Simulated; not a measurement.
# MgSi32C32: results and run times by method

The system is a supercell of composition MgSi32C32. A run at the HSE06 level (65 atoms, 1×1×1 shifted k mesh) needed 14 s, on one NVIDIA GB300 GPU and 8 threads of an Arm Neoverse V2. Every run below took under a minute.

Cell: 65 atoms, edges of 8.714 Å, angles of 90°, 10.18 Å³ per atom. Single point with forces, populations and analysis of states, run with an electronic-structure code. Settings: plane waves to 420 eV with PAW; a 1×1×1 shifted k mesh; no spin polarisation; symmetry off. HSE06 took 14 s on one NVIDIA GB300 GPU and 8 threads of an Arm Neoverse V2. Result: largest force 0.093 eV/Å.

At one k point in this cell, the results of HSE06 may be off.

Starting cell: 65 atoms, edges of 8.714 Å, angles of 90°, 10.18 Å³ per atom. Its atoms' positions may differ from those above. Relaxation of the atoms, run with an electronic-structure code. Further output: populations. Settings: plane waves to 420 eV with PAW; a 1×1×1 shifted k mesh; no spin polarisation; symmetry off. PBEsol took 14 s on one NVIDIA H100 GPU and 4 threads of an AMD EPYC 7R13 (Zen 3). Result: gap 0.12 eV.

The HSE06 run was launched with `dft run in.yaml --threads 8 --pin off --max-ram 118750MiB --runs-dir r --events-out ev --progress --plain --backend cuda --devices 0,`.

Times are wall-clock times, each measured once on a shared host, where other jobs can slow it. Other jobs may have used the GPU too. The program was a development build of December 2026, and later builds may differ in speed. Gaps lie between the cell's highest filled and lowest empty level on the k mesh. The 1×1×1 mesh is coarse, and a denser one would cost more. The results hold for the settings shown, and need not be converged.
